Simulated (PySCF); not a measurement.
# The cost of calculations on C4H5BN2

C4H5BN2 (SMILES C#CB1N=CCN1) has 12 atoms, and is taken here as neutral and with spin multiplicity 1. An NMR calculation at the BHandHLYP/pcSseg-1 level (144 basis functions) took 9.1 s in PySCF, on 1 thread of an Arm Neoverse V2.

Neighbour distances include: C–N 1.28 to 1.43 Å, C–C 1.22 to 1.51 Å, B–N 1.41 to 1.48 Å, B–C 1.53 Å. NMR calculations, run with PySCF 2.14.0 (with in-house routines). Settings: pcSseg-1 (144 functions); density fitting. Hardware for each run: 1 thread of an Arm Neoverse V2.

| Method | Mean C shielding (ppm) | Mean H shielding (ppm) | HOMO–LUMO gap (eV) | Wall time |
| --- | --- | --- | --- | --- |
| BLYP | 66.7 | 26.67 | 3.61 | 16 s |
| PBE | 70.4 | 26.41 | 3.58 | 16 s |
| BHandHLYP | 73.3 | 26.87 | 8.53 | 9.1 s |
| WP04 | 65.5 | 27.09 | 5.08 | 10 s |
| mPW1PW91 | 73.0 | 26.62 | 6.09 | 9.7 s |

At the same numerical settings on the same kind of machine, mPW1PW91 took about 0.61 times as long as PBE. A ratio under one can come from fewer iterations or a quieter host.

Each time is the wall time of a single run on a shared host, where other jobs can slow it. The results hold for the settings shown, and need not be converged.
